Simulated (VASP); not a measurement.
# The cost of calculations on C

The system is a crystal of composition C. A run at the r²SCAN level (1 atom, 16×16×16 k mesh) needed 26 s in VASP, with 1 MPI rank on an Intel Xeon Platinum 8259CL (Cascade Lake). Every run below took under five minutes.

Cell: 1 atom, space group Fm-3m, edges of 2.182 Å, angles of 60°, 7.35 Å³ per atom. Single points, run with VASP 6.6.1. Settings: plane waves to 520 eV with PAW (C); a 16×16×16 k mesh; no spin polarisation.

| Method | Gap (eV) | Pressure (GPa) | Wall time | Hardware | Notes |
| --- | --- | --- | --- | --- | --- |
| LDA | none | −9.7 | 4.9 s | 1 MPI rank, Intel Xeon Platinum 8259CL (Cascade Lake) | also field gradients |
| PBE | none | 0.1 | 4.6 s | 1 MPI rank, Intel Xeon Platinum 8488C (Sapphire Rapids) |  |
| r²SCAN | none | 2.1 | 26 s | 1 MPI rank, Intel Xeon Platinum 8259CL (Cascade Lake) | also field gradients |

With matching settings and hardware, r²SCAN took about 5.4 times as long as LDA. The time of r²SCAN includes a first step with PBE, which took 4.0 s. A busy host probably lengthened the run of PBE.

Starting cell: 1 atom, space group Fm-3m, edges of 2.531 Å, angles of 60°, 11.47 Å³ per atom. Relaxations of cell and atoms, run with VASP 6.6.1. Settings: an 8×8×8 k mesh; no spin polarisation.

| Method | Basis | Relaxed volume (Å³/atom) | Gap (eV) | Wall time | Hardware |
| --- | --- | --- | --- | --- | --- |
| PBE | PAW (C), 600 eV | 7.46 | none | 4.4 s | 1 MPI rank, AMD EPYC 7R43 (Zen 3) |
| r²SCAN | PAW (C), 660 eV | 7.54 | none | 97 s | 1 MPI rank, AMD EPYC (Zen 3) |

No ratio is drawn from the two times, since the runs differ in hardware and settings. The time of r²SCAN includes a first relaxation with PBE, which took 12 s.

Each step of the r²SCAN (single point) run was launched with `mpirun -np 1 vasp_std > vasp.out`.

Times are wall-clock times, each measured once on a host shared with other jobs, which makes it rough. Results belong to these settings; their convergence is not shown here.
